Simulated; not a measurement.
# What r²SCAN and CCSD(T) cost for C3H2Al

C3H2Al (SMILES [Al][c]1c[cH+]1) has 6 atoms, and is taken here with a charge of +1 and with spin multiplicity 1. A run at the CCSD(T)/def2-TZVPP level (163 basis functions) finished in 27 s, on 1 thread of an Arm Neoverse V1. Every run below took under a minute.

Neighbour distances: Al–C 2.28 Å, C–C 1.34 to 1.40 Å, C–H 1.08 Å. Single points, computed with an electronic-structure code. Each run used 1 thread of an Arm Neoverse V1.

| Method | Basis | Energy (hartree) | Correlation energy (hartree) | HOMO–LUMO gap (eV) | Wall time | Notes |
| --- | --- | --- | --- | --- | --- | --- |
| PBE0 | def2-TZVPD (172 functions) | −357.35802 | – | 4.28 | 6.3 s | also forces |
| CCSD(T) | def2-TZVPP (163 functions) | −356.92089 | −0.51687 | – | 27 s | 8 frozen orbitals |

No ratio is drawn from the two times, since the runs differ in settings.

Another geometry was used too. Neighbour distances: Al–C 2.03 Å, C–C 1.34 to 1.42 Å, C–H 1.07 Å. Single point, run with an electronic-structure code. Settings: def2-SVP (70 functions); no search from other starts. r²SCAN-D4 took 1.9 s on 1 thread of an Arm Neoverse V1. Result: energy −357.28814 hartree.

The CCSD(T)/def2-TZVPP run was launched with `dft run input.yaml --threads 1 --pin off --max-ram 2610MiB --events-out events.jsonl --progress --plain --runs-dir runs`.

Times are wall-clock times, each measured once on a host shared with other jobs, which makes it rough. The program was a development build of December 2026, and later builds may differ in speed. Unless noted, its times include a search for a lower state from other starts. The results hold for the settings shown, and need not be converged.
